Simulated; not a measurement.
# The cost of calculations on CH9GeNSi

CH9GeNSi (SMILES C[SiH2][NH][GeH3]) has 13 atoms, and is taken here as neutral and with spin multiplicity 1. A run at the CCSD(T)/def2-TZVPP level (278 basis functions) finished in 4.4 min, on 4 threads of an Arm Neoverse V2.

Neighbour distances include: Ge–N 1.84 Å, Si–N 1.72 Å, Si–C 1.87 Å, Ge–H 1.53 to 1.54 Å. Single points, run with an electronic-structure code. Each one ran with 4 threads of an Arm Neoverse V2.

| Method | Basis | Energy (hartree) | Correlation energy (hartree) | HOMO–LUMO gap (eV) | Dipole (D) | Wall time | Notes |
| --- | --- | --- | --- | --- | --- | --- | --- |
| BLYP-D4 | def2-TZVPP (278 functions) | −2464.86587 | – | 5.23 | – | 2.4 s |  |
| revPBE-D4 | def2-TZVPP (278 functions) | −2464.62224 | – | 5.32 | – | 2.4 s |  |
| B97M-V | def2-TZVPP (278 functions) | −2464.38750 | – | 5.85 | – | 11 s |  |
| r²SCAN-D4 | def2-TZVPP (278 functions) | −2464.76064 | – | 5.94 | 1.09 | 6.0 s | also forces |
| HSE06-D4 | def2-TZVPP (278 functions) | −2464.34335 | – | 6.64 | – | 4.4 s |  |
| PBE0-D4 | def2-TZVPP (278 functions) | −2464.35625 | – | 7.42 | – | 3.7 s |  |
| r²SCAN0-D4 | def2-TZVPP (278 functions) | −2464.73066 | – | 7.86 | – | 6.5 s |  |
| PBE-QIDH | def2-TZVPP (278 functions) | −2463.92912 | – | – | – | 6.5 s | 16 frozen orbitals |
| MP2 | def2-QZVPP (543 functions) | −2463.09077 | −1.08335 | – | – | 28 s | 16 frozen orbitals |
| RPA@PBE | def2-TZVPP (278 functions) | −2463.21816 | −1.33368 | – | – | 5.5 s | 16 frozen orbitals |
| CCSD(T) | def2-TZVPP (278 functions) | −2462.81345 | −0.86259 | – | – | 4.4 min | 16 frozen orbitals |

At the same numerical settings on the same kind of machine, PBE-QIDH/def2-TZVPP took about 2.7 times as long as BLYP-D4/def2-TZVPP, RPA@PBE/def2-TZVPP about 2.3 times and CCSD(T)/def2-TZVPP about 110 times. No ratio to BLYP-D4/def2-TZVPP is drawn for r²SCAN-D4/def2-TZVPP or MP2/def2-QZVPP, since the runs differ in settings.

The CCSD(T)/def2-TZVPP run was launched with `dft run in.yaml --threads 4 --pin off --events-out ev --progress --plain --max-ram 10444MiB`.

Each time is the wall time of a single run on a shared host, where other jobs can slow it. The times of the program are those of a development build of December 2026. Unless noted, its times include a search for a lower state from other starts. Results belong to these settings; their convergence is not shown here.
